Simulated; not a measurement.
# Timings for Ga3AlBi4: PBEsol and r²SCAN

The system is a crystal of composition Ga3AlBi4. A run at the r²SCAN level (8 atoms, 4×4×4 k mesh) needed 36 s, on 2 threads of an Arm Neoverse V1. Every run below took under five minutes.

Starting cell: 8 atoms, space group Pm, edges of 6.410, 3.945 and 6.829 Å, angles of 90°, 21.59 Å³ per atom. Relaxation of cell and atoms, computed with an electronic-structure code. Settings: plane waves to 420 eV with PAW; a 4×6×4 k mesh; no spin polarisation. PBEsol took 4.4 min on 2 threads of an Arm Neoverse V1. Result: relaxed volume 31.59 Å³/atom, no gap.

Another cell: 8 atoms, space group Pm, edges of 6.406, 3.943 and 6.828 Å, angles of 90°, 21.56 Å³ per atom. Single point with forces and stress, run with an electronic-structure code. Settings: plane waves to 500 eV with PAW; a 4×4×4 k mesh; no spin polarisation. r²SCAN took 36 s on 2 threads of an Arm Neoverse V1. Result: no gap, pressure 42.8 GPa, largest force 1.236 eV/Å.

The forces show that the atoms are well away from equilibrium.

The r²SCAN run was launched with `dft run input.yaml --threads 2 --pin off --max-ram 5120MiB --backend cpu --events-out ev --progress --plain --runs-dir out`.

Times are wall-clock times, each measured once on a shared host, where other jobs can slow it. The program was a development build of December 2026, and later builds may differ in speed. Results belong to these settings; their convergence is not shown here.
